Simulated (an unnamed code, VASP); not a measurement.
How long does r²SCAN take for BaTiP2?

The system is a crystal of composition BaTiP2. A relaxation of cell and atoms at the r²SCAN+rVV10 level (4 atoms, 8×8×8 k mesh) finished in 1.8 min in the unnamed code, on 2 threads of an Arm Neoverse N1.

Starting cell: 4 atoms, space group R-3m, edges of 7.344 Å, angles of 29.8°, 21.70 Å³ per atom. Relaxation of cell and atoms, run with the unnamed code. Settings: plane waves to 500 eV with PAW; an 8×8×8 k mesh; no spin polarisation. r²SCAN+rVV10 took 1.8 min on 2 threads of an Arm Neoverse N1. Result: relaxed volume 22.51 Å³/atom, no gap.

Another cell: 4 atoms, space group R-3m, edges of 8.477 Å, angles of 30.3°, 34.28 Å³ per atom. Single point with forces and stress, computed with VASP 6.6.1. Settings: plane waves to 500 eV with PAW (Ba_sv, P, Ti_sv); a 6×6×6 k mesh; no spin polarisation; PBEsol. Result: no gap, pressure 0.3 GPa, largest force 0.037 eV/Å.

The r²SCAN+rVV10 run was launched with:
    dft run input.yaml --threads 2 --pin off --max-ram 2211MiB --backend cpu --events-out ev --progress --plain --runs-dir out

Times are wall-clock times, each measured once on a shared host, where other jobs can slow it. The times of the unnamed code are those of a development build of December 2026. The results hold for the settings shown, and need not be converged.
